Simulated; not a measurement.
# What PBE and B3LYP cost for C4H2

C4H2 (SMILES C1=C=CC=1) has 6 atoms, and is taken here as neutral and with spin multiplicity 1. A geometry optimisation at the B3LYP-D4/def2-SVP level (66 basis functions) finished in 16 s, on 1 thread of an Intel Xeon Platinum 8488C (Sapphire Rapids). Every run below took under a minute.

Neighbour distances at the start: C–C 1.11 to 1.79 Å, C–H 1.12 to 1.15 Å. Geometry optimisations, computed with an electronic-structure code. Settings: def2-SVP (66 functions).
- PBE-D4: 14 s on 2 threads of an Arm Neoverse V1; energy −153.06689 hartree, dipole 3.21 D
- B3LYP-D4 (no search from other starts): 16 s on 1 thread of an Intel Xeon Platinum 8488C (Sapphire Rapids); energy −153.25870 hartree, dipole 3.53 D

No ratio is drawn from the two times, since the runs differ in hardware and settings.

The B3LYP-D4 run was launched with `dft run input.yaml --threads 1 --pin off --max-ram 2048MiB --backend cpu --events-out ev --progress --plain --runs-dir out`.

Each time is the wall time of a single run on a host shared with other jobs, which makes it rough. The program was a development build of December 2026, and later builds may differ in speed. Unless noted, its times include a search for a lower state from other starts. Results belong to these settings; their convergence is not shown here.
